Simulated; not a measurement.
# Ba3InBP2 at 2 levels of theory: results, times and hardware

The system is a crystal of composition Ba3InBP2. A run at the r²SCAN level (7 atoms, 6×6×6 k mesh) finished in 35 s, on 1 thread of an Intel Xeon 6975P-C (Granite Rapids).

Cell: 7 atoms, space group R-3m, edges of 6.546 Å, angles of 86.7°, 39.88 Å³ per atom. Single points with forces and stress, computed with an electronic-structure code. Settings: a 6×6×6 k mesh; no spin polarisation. Hardware for each run: 1 thread of an Intel Xeon 6975P-C (Granite Rapids).
- PBE (plane waves to 420 eV with PAW; also bands on a path, DOS, Bader charges and populations): 2.2 min; no gap, pressure 0.0 GPa, largest force 0.002 eV/Å
- r²SCAN (plane waves to 500 eV with PAW): 35 s; no gap, pressure −0.2 GPa, largest force 0.240 eV/Å

No cost ratio is given, since the runs differ in settings.

The r²SCAN run was launched with `dft run input.yaml --threads 1 --pin off --max-ram 2560MiB --backend cpu --events-out ev --progress --plain --runs-dir out`.

Each time is the wall time of a single run on a host shared with other jobs, which makes it rough. The program was a development build of December 2026, and later builds may differ in speed. Results belong to these settings; their convergence is not shown here.
